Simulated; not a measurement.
# AlBNH4Cl at 2 levels of theory: results, times and hardware

AlBNH4Cl (SMILES [AlH2][NH]BCl) has 8 atoms, and is taken here as neutral and with spin multiplicity 1. A run at the r²SCAN-D4/def2-SVP level (84 basis functions) took 1.3 s, on 2 threads of an Intel Xeon Platinum 8259CL (Cascade Lake).

Neighbour distances include: B–Cl 1.72 Å, Al–N 1.81 Å, B–N 1.41 Å, Al–H 1.54 Å. Single points, computed with an electronic-structure code. Hardware for each run: 2 threads of an Intel Xeon Platinum 8259CL (Cascade Lake).

| Method | Basis | Energy (hartree) | HOMO–LUMO gap (eV) | Wall time | Notes |
| --- | --- | --- | --- | --- | --- |
| r²SCAN-D4 | def2-SVP (84 functions) | −784.33817 | 4.85 | 1.3 s | no search from other starts |
| HF | STO-3G (32 functions) | −774.15924 | – | 0.18 s |  |

No cost ratio is given, since the runs differ in settings.

The r²SCAN-D4/def2-SVP run was launched with `dft run input.yaml --threads 2 --pin off --max-ram 4350MiB --events-out events.jsonl --progress --plain --runs-dir runs`.

Times are wall-clock times, each measured once on a shared host, where other jobs can slow it. The times of the program are those of a development build of December 2026. Unless noted, its times include a search for a lower state from other starts. The results hold for the settings shown, and need not be converged.
